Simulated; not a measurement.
What ωB97 and PBE0 cost for NbCl4

NbCl4 has 5 atoms, and is taken here as neutral and with spin multiplicity 4, which need not be its ground state. A geometry optimisation at the PBE0/def2-TZVP level (188 basis functions) finished in 2.0 min, on 1 thread of an AMD EPYC 9R45 (Zen 5). Every run below took under five minutes.

Neighbour distances at the start: Nb–Cl 2.17 to 2.49 Å. Geometry optimisation, computed with an electronic-structure code. Settings: def2-TZVP (188 functions); unrestricted; core potential. PBE0 took 2.0 min on 1 thread of an AMD EPYC 9R45 (Zen 5). Result: energy −1897.35555 hartree, dipole 1.66 D.

Another geometry was used too. Neighbour distances: Nb–Cl 2.26 Å. Single point with forces, run with an electronic-structure code. Settings: def2-SVP (103 functions); restricted open-shell; core potential. ωB97 took 99 s on 2 threads of an AMD EPYC 7R13 (Zen 3). Result: energy −1897.24105 hartree, dipole 3.34 D.

The PBE0/def2-TZVP run was launched with:
    dft run in.yaml --threads 1 --pin off --events-out ev --progress --plain --max-ram 2176MiB

Times are wall-clock times, each measured once on a host shared with other jobs, which makes it rough. The program was a development build of December 2026, and later builds may differ in speed. Unless noted, its times include a search for a lower state from other starts. Results belong to these settings; their convergence is not shown here.
